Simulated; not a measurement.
# The cost of calculations on LiSrGe2

The system is a crystal of composition LiSrGe2. A run at the r²SCAN level (16 atoms, 5×8×3 k mesh) finished in 2.4 min, on 1 thread of an Intel Xeon Platinum 8488C (Sapphire Rapids). Every run below took under five minutes.

Cell: 16 atoms, space group Pnma, edges of 7.170, 4.461 and 11.558 Å, angles of 90°, 23.11 Å³ per atom. Single points with forces and stress, computed with an electronic-structure code. Settings: no spin polarisation.

| Method | Basis | k mesh | Gap (eV) | Pressure (GPa) | Largest force (eV/Å) | Wall time | Hardware | Notes |
| --- | --- | --- | --- | --- | --- | --- | --- | --- |
| PBE | PAW, 420 eV | 4×4×2 | none | 0.9 | 0.214 | 38 s | 1 thread, Arm Neoverse V2 |  |
| r²SCAN | PAW, 500 eV | 5×8×3 | none | 0.0 | 0.026 | 2.4 min | 1 thread, Intel Xeon Platinum 8488C (Sapphire Rapids) | also populations, fields on a grid and field gradients |

No cost ratio is given, since the runs differ in hardware and settings.

The r²SCAN run was launched with `dft run input.yaml --threads 1 --pin off --max-ram 2560MiB --backend cpu --events-out ev --progress --plain --runs-dir out`.

Times are wall-clock times, each measured once on a host shared with other jobs, which makes it rough. The times of the program are those of a development build of December 2026. Results belong to these settings; their convergence is not shown here.
